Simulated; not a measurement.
# Timings for GaSi2H3: r²SCAN, CCSD(T) and more

GaSi2H3 (SMILES [SiH-]1[SiH2][Ga+]1) has 6 atoms, and is taken here as neutral and with spin multiplicity 3, which need not be its ground state. A run at the CCSD(T)/def2-TZVP level (140 basis functions) took 4.0 min, on 1 thread of an AMD EPYC (Zen 3). Every run below took under five minutes.

Neighbour distances: Ga–Si 2.53 to 2.64 Å, Si–Si 2.48 Å, Si–H 1.49 to 1.57 Å. Single points, computed with an electronic-structure code. Settings: unrestricted. Each one ran with 1 thread of an AMD EPYC (Zen 3).

| Method | Basis | Energy (hartree) | Wall time | Notes |
| --- | --- | --- | --- | --- |
| r²SCAN-D4 | def2-SVP (83 functions) | −2505.06372 | 11 s | no search from other starts |
| HF | STO-3G (39 functions) | −2473.82477 | 33 s |  |

No ratio is drawn from the two times, since the runs differ in settings. ⟨S²⟩ of the unrestricted determinant reaches 3.19, against 2.00 for a pure spin state.

Another geometry was used too. Neighbour distances: Ga–Si 2.52 to 2.69 Å, Si–Si 2.40 Å, Si–H 1.49 to 1.56 Å. Single point, run with an electronic-structure code. Settings: def2-TZVP (140 functions); unrestricted. CCSD(T) (19 frozen orbitals) took 4.0 min on 1 thread of an AMD EPYC (Zen 3). Result: energy −2503.27472 hartree, correlation energy −0.47442 hartree.

The CCSD(T)/def2-TZVP run was launched with `dft run input.yaml --threads 1 --pin off --max-ram 2610MiB --events-out events.jsonl --progress --plain --runs-dir runs`.

Each time is the wall time of a single run on a host shared with other jobs, which makes it rough. The program was a development build of December 2026, and later builds may differ in speed. Unless noted, its times include a search for a lower state from other starts. The results hold for the settings shown, and need not be converged.
